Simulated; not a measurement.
# Si128C at 2 levels of theory: results, times and hardware

The system is a supercell of composition Si128C with a charge of +2 per cell. A run at the HSE06 level (129 atoms, 1×1×1 shifted k mesh) took 1.7 min, on one NVIDIA H100 GPU and 4 threads of an AMD EPYC 7R13 (Zen 3). Every run below took under five minutes.

Cell: 129 atoms, edges of 15.366 Å, angles of 60°, 19.89 Å³ per atom. Single points with forces, populations and analysis of states, run with an electronic-structure code. Settings: a 1×1×1 shifted k mesh; no spin polarisation; symmetry off. Hardware for each run: one NVIDIA H100 GPU and 4 threads of an AMD EPYC 7R13 (Zen 3).
- r²SCAN (plane waves to 500 eV with PAW): 26 s; gap 0.12 eV, largest force 0.377 eV/Å
- HSE06 (plane waves to 420 eV with PAW; also fields on a grid): 1.7 min; largest force 0.589 eV/Å

No cost ratio is given, since the runs differ in settings. At one k point in this cell, the results of HSE06 may be off.

The HSE06 run was launched with `dft run in.yaml --threads 4 --pin off --max-ram 42750MiB --runs-dir r --events-out ev --progress --plain --backend cuda --devices 0, --max-vram 37GiB`.

Times are wall-clock times, each measured once on a shared host, where other jobs can slow it. Other jobs may have used the GPU too. The times of the program are those of a development build of December 2026. Gaps lie between the cell's highest filled and lowest empty level on the k mesh. The results hold for the settings shown, and need not be converged.
